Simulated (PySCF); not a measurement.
# How long does PBE0 take for C4H4OS?

C4H4OS (SMILES Sc1ccoc1) has 10 atoms, and is taken here as neutral and with spin multiplicity 1. An NMR calculation at the PBE0/pcSseg-1 level (129 basis functions) took 13 s in PySCF, on 1 thread of an Intel Xeon Platinum 8259CL (Cascade Lake).

Neighbour distances include: C–S 1.75 Å, C–O 1.34 to 1.35 Å, C–C 1.36 to 1.42 Å, S–H 1.33 Å. NMR calculation, computed with PySCF 2.14.0 (with in-house routines). Settings: pcSseg-1 (129 functions); density fitting. PBE0 took 13 s on 1 thread of an Intel Xeon Platinum 8259CL (Cascade Lake). Result: mean C shielding 54.6 ppm, mean H shielding 25.56 ppm, HOMO–LUMO gap 6.41 eV.

Another geometry was used too. Neighbour distances include: C–S 1.75 Å, C–O 1.34 to 1.36 Å, C–C 1.36 to 1.43 Å, S–H 1.33 Å. NMR calculation, computed with PySCF 2.14.0 (with in-house routines). Settings: aug-cc-pVDZ (178 functions); density fitting. LDA took 29 s on 1 thread of an Intel Xeon Platinum 8259CL (Cascade Lake). Result: mean C shielding 67.6 ppm, mean H shielding 25.01 ppm, HOMO–LUMO gap 4.18 eV.

Times are wall-clock times, each measured once on a shared host, where other jobs can slow it. The results hold for the settings shown, and need not be converged.
